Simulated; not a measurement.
# Al48GeN47 at 3 levels of theory: results, times and hardware

The system is a supercell of composition Al48GeN47. A run at the HSE06 level (96 atoms, 1×1×1 shifted k mesh) finished in 13 min, on 7 threads of an Arm Neoverse V2.

Cell: 96 atoms, edges of 9.341, 10.787 and 9.967 Å, angles of 90°, 10.46 Å³ per atom. Single points with forces, populations and analysis of states, computed with an electronic-structure code. Settings: a 1×1×1 shifted k mesh; spin-polarised; symmetry off.

| Method | Basis | Gap (eV) | Largest force (eV/Å) | Net moment (μB) | Wall time | Hardware |
| --- | --- | --- | --- | --- | --- | --- |
| PBE | PAW, 420 eV | 0.46 | 0.026 | 1.00 | 38 s | 1 × NVIDIA H100 + 4 threads, AMD EPYC 7R13 (Zen 3) |
| r²SCAN | PAW, 500 eV | 0.82 | 0.129 | 1.00 | 35 s | 1 × NVIDIA H100 + 4 threads, AMD EPYC 7R13 (Zen 3) |
| HSE06 | PAW, 420 eV | 1.39 | 0.140 | 1.00 | 13 min | 7 threads, Arm Neoverse V2 |

No ratio to PBE is drawn for r²SCAN or HSE06, since the runs differ in hardware or settings. The gap is 0.93 eV wider with HSE06 than with PBE.

The r²SCAN run was launched with `dft run in.yaml --threads 4 --pin off --max-ram 61750MiB --runs-dir r --events-out ev --progress --plain --backend cuda --devices 0, --max-vram 37GiB`.

Times are wall-clock times, each measured once on a host shared with other jobs, which makes it rough. Other jobs may have used the GPU too. The times of the program are those of a development build of December 2026. With spin, its times can include a search for a lower state. Gaps lie between the cell's highest filled and lowest empty level on the k mesh. The results hold for the settings shown, and need not be converged.
